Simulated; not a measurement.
What PBE and PBE0 cost for C4H10W

C4H10W has 15 atoms, and is taken here with a charge of +1 and with spin multiplicity 2. A run at the PBE0-D4/def2-TZVP level (224 basis functions) needed 23 s, on 4 threads of an Arm Neoverse V2. Every run below took under five minutes.

Neighbour distances: W–C 1.76 to 2.11 Å, C–H 1.10 to 1.12 Å. Single points, run with an electronic-structure code. Settings: def2-TZVP (224 functions); unrestricted; no search from other starts; core potential. Each run used 4 threads of an Arm Neoverse V2.

Method   Energy (hartree)  Wall time  Notes
PBE-D4   −225.06293        11 s       started from an earlier run
PBE0-D4  −225.02225        23 s
ωB97M-V  −225.01696        88 s       started from an earlier run

No ratio to PBE-D4 is drawn for PBE0-D4 or ωB97M-V, because of different settings or a start from an earlier run.

The PBE0-D4 run was launched with:
    dft run in.yaml --threads 4 --pin off --events-out ev --progress --plain --max-ram 4787MiB

Each time is the wall time of a single run on a shared host, where other jobs can slow it. The times of the program are those of a development build of December 2026. Results belong to these settings; their convergence is not shown here.
